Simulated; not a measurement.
# HfB5C2: results and run times by method

The system is a crystal of composition HfB5C2. A run at the r²SCAN level (8 atoms, 12×12×12 k mesh) needed 16 s, on 1 thread of an AMD EPYC 9R45 (Zen 5).

Cell: 8 atoms, space group R-3m, edges of 8.538 Å, angles of 19.7°, 7.73 Å³ per atom. Single points with forces and stress, computed with an electronic-structure code. Settings: a 12×12×12 k mesh; no spin polarisation. Hardware for each run: 1 thread of an AMD EPYC 9R45 (Zen 5).

| Method | Basis | Gap (eV) | Pressure (GPa) | Largest force (eV/Å) | Wall time | Notes |
| --- | --- | --- | --- | --- | --- | --- |
| PBE | PAW, 420 eV | none | 0.0 | 0.000 | 91 s | also bands on a path, DOS, Bader charges, populations and fields on a grid |
| r²SCAN | PAW, 500 eV | none | −1.8 | 0.095 | 16 s |  |

No cost ratio is given, since the runs differ in settings.

The r²SCAN run was launched with `dft run input.yaml --threads 1 --pin off --max-ram 2560MiB --backend cpu --events-out ev --progress --plain --runs-dir out`.

Each time is the wall time of a single run on a shared host, where other jobs can slow it. The program was a development build of December 2026, and later builds may differ in speed. The results hold for the settings shown, and need not be converged.
